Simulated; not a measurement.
# How long does CCSD(T) take for HfH4O4?

HfH4O4 has 9 atoms, and is taken here as neutral and with spin multiplicity 1. A run at the CCSD(T)/def2-TZVP level (188 basis functions) needed 80 s, on 4 threads of an Arm Neoverse V2, building on an earlier run. Every run below took under five minutes.

Neighbour distances: Hf–O 1.91 to 2.98 Å, O–O 1.44 Å, Hf–H 1.85 to 1.86 Å, O–H 0.96 to 0.98 Å. Single points, computed with an electronic-structure code. Settings: def2-TZVP (188 functions); no search from other starts; core potential; started from an earlier run. Each one ran with 4 threads of an Arm Neoverse V2.
- BLYP-D4: 1.5 s; energy −351.34286 hartree, HOMO–LUMO gap 3.73 eV
- PBE-D4 (also forces): 1.6 s; energy −351.10231 hartree, HOMO–LUMO gap 3.74 eV, dipole 3.13 D
- r²SCAN-D4: 2.8 s; energy −351.25938 hartree, HOMO–LUMO gap 4.38 eV
- PBE0-D4: 1.7 s; energy −351.04178 hartree, HOMO–LUMO gap 6.41 eV
- r²SCANh-D4: 3.1 s; energy −351.21465 hartree, HOMO–LUMO gap 5.38 eV
- CCSD(T) (4 frozen orbitals): 80 s; energy −350.60348 hartree, correlation energy −1.31527 hartree

No ratio to PBE-D4 is drawn for the higher levels, since the runs differ in settings.

The CCSD(T) run was launched with `dft run in.yaml --threads 4 --pin off --events-out ev --progress --plain --max-ram 3916MiB`.

Times are wall-clock times, each measured once on a shared host, where other jobs can slow it. The times of the program are those of a development build of December 2026. Results belong to these settings; their convergence is not shown here.
